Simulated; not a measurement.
# The cost of calculations on AsP6

AsP6 has 7 atoms, and is taken here as neutral and with spin multiplicity 2. A run at the B2PLYP/def2-TZVPD level (312 basis functions) needed 38 s, on 4 threads of an Arm Neoverse V1, building on an earlier run. Every run below took under a minute.

Neighbour distances: As–P 2.27 Å, P–P 2.24 to 2.31 Å. Single points, run with an electronic-structure code. Settings: def2-TZVPD (312 functions); unrestricted; no search from other starts. Each one ran with 4 threads of an Arm Neoverse V1.

| Method | Energy (hartree) | Wall time | Notes |
| --- | --- | --- | --- |
| PBE-D4 | −4282.93139 | 15 s | started from an earlier run |
| PBE0-D4 | −4283.13743 | 33 s |  |
| B2PLYP | −4283.03278 | 38 s | 39 frozen orbitals; started from an earlier run |

No ratio to PBE-D4 is drawn for PBE0-D4 or B2PLYP, because of different settings or a start from an earlier run.

The B2PLYP run was launched with `dft run in.yaml --threads 4 --pin off --events-out ev --progress --plain --max-ram 4787MiB`.

Times are wall-clock times, each measured once on a host shared with other jobs, which makes it rough. The times of the program are those of a development build of December 2026. The results hold for the settings shown, and need not be converged.
